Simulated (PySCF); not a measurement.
# Timings for C5H9F: KT3, PBE0 and more

C5H9F (SMILES CC(C)C=CF) has 15 atoms, and is taken here as neutral and with spin multiplicity 1. An NMR calculation at the PBE0/6-311+G(2d,p) level (216 basis functions) took 38 s in PySCF, on 1 thread of an Arm Neoverse V2. Every run below took under a minute.

Neighbour distances: C–F 1.35 Å, C–C 1.32 to 1.53 Å, C–H 1.08 to 1.09 Å. NMR calculations, run with PySCF 2.14.0 (with in-house routines). Settings: density fitting. Each one ran with 1 thread of an Arm Neoverse V2.
- KT3 (pcSseg-1, 147 functions; continuum solvent, acetonitrile): 13 s; mean C shielding 115.4 ppm, mean H shielding 29.38 ppm, HOMO–LUMO gap 5.69 eV
- PBE0 (6-311+G(2d,p), 216 functions): 38 s; mean C shielding 116.7 ppm, mean H shielding 29.69 ppm, HOMO–LUMO gap 7.58 eV
- WP04 (pcSseg-1, 147 functions): 7.4 s; mean C shielding 101.0 ppm, mean H shielding 29.75 ppm, HOMO–LUMO gap 6.79 eV

No ratio to KT3/pcSseg-1 is drawn for PBE0/6-311+G(2d,p) or WP04/pcSseg-1, since the runs differ in settings.

Each time is the wall time of a single run on a shared host, where other jobs can slow it. The results hold for the settings shown, and need not be converged.
